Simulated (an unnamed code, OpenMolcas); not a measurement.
What MP2 cost for C3H4O

C3H4O (SMILES CC1=CO1) has 8 atoms, and is taken here as neutral and with spin multiplicity 1. A run at the MP2/6-31G level (44 basis functions) needed 3.0 s in OpenMolcas, on 1 thread of an Intel Xeon Platinum 8259CL (Cascade Lake).

Neighbour distances: C–O 1.44 to 1.51 Å, C–C 1.28 to 1.45 Å, C–H 1.05 to 1.09 Å. Single points, run with OpenMolcas 26.06. Hardware for each run: 1 thread of an Intel Xeon Platinum 8259CL (Cascade Lake).

Method  Basis                    Energy (hartree)  Correlation energy (hartree)  HOMO–LUMO gap (eV)  Dipole (D)  Wall time  Notes
HF      def2-SVP (76 functions)  −190.48664        –                             12.86               3.05        7.8 s      also forces
B3LYP   6-31G* (68 functions)    −191.79643        –                             4.96                2.63        33 s       Cartesian functions; also forces
PBE0    def2-SVP (76 functions)  −191.43205        –                             5.36                2.68        38 s       also forces
B2PLYP  6-31G* (64 functions)    −191.58666        –                             –                   –           21 s       4 frozen orbitals
MP2     6-31G (44 functions)     −190.93570        −0.39489                      –                   –           3.0 s      4 frozen orbitals

At the same numerical settings on the same kind of machine, PBE0/def2-SVP took about 4.9 times as long as HF/def2-SVP. No ratio to HF/def2-SVP is drawn for B3LYP/6-31G*, B2PLYP/6-31G* or MP2/6-31G, since the runs differ in settings.

Neighbour distances at the start: C–O 1.43 Å, C–C 1.28 to 1.38 Å, C–H 1.03 to 1.14 Å. Geometry optimisations, computed with the unnamed code.

Method     Basis                    Energy (hartree)  Dipole (D)  Hardware                    Notes
PBE-D4     def2-SVP (76 functions)  −191.44047        2.99        2 threads, Arm Neoverse V1
r²SCAN-D4  6-31G (44 functions)     −191.63356        3.14        1 thread, Arm Neoverse V2   no search from other starts

The MP2/6-31G run was launched with:
    pymolcas run.input > run.log

Each time is the wall time of a single run on a host shared with other jobs, which makes it rough. The results hold for the settings shown, and need not be converged.
